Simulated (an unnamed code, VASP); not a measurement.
# How long does HSE06 take for InOF?

The system is a crystal of composition InOF. A run at the HSE06 level (6 atoms, 4×4×2 k mesh) needed 12 s in the unnamed code, on 4 threads of an Arm Neoverse V2.

Cell: 6 atoms, space group P4/nmm, edges of 3.913, 3.913 and 5.001 Å, angles of 90°, 12.77 Å³ per atom. Single points with forces and stress, computed with the unnamed code. Settings: no spin polarisation. Each run used 4 threads of an Arm Neoverse V2.

| Method | Basis | k mesh | Gap (eV) | Pressure (GPa) | Largest force (eV/Å) | Wall time |
| --- | --- | --- | --- | --- | --- | --- |
| r²SCAN | PAW, 500 eV | 4×4×4 | 2.00 | 0.0 | 0.006 | 2.0 s |
| HSE06 | PAW, 420 eV | 4×4×2 | 3.00 | −0.1 | 0.222 | 12 s |

No cost ratio is given, since the runs differ in settings.

Starting cell: 6 atoms, space group P4/nmm, edges of 3.790, 3.790 and 5.320 Å, angles of 90°, 12.74 Å³ per atom. Relaxation of cell and atoms, run with VASP 6.6.1. Settings: plane waves to 600 eV with PAW (F, In_d, O); a 10×10×8 k mesh; no spin polarisation. RPBE result: relaxed volume 13.19 Å³/atom, gap 0.21 eV.

A busy host probably lengthened the run of RPBE.

The HSE06 run was launched with `dft run input.yaml --threads 4 --pin off --max-ram 4608MiB --backend cpu --events-out ev --progress --plain --runs-dir out`.

Each time is the wall time of a single run on a shared host, where other jobs can slow it. The unnamed code was a development build of December 2026, and later builds may differ in speed. Gaps are read on the k mesh, which can miss the band edges. Results belong to these settings; their convergence is not shown here.
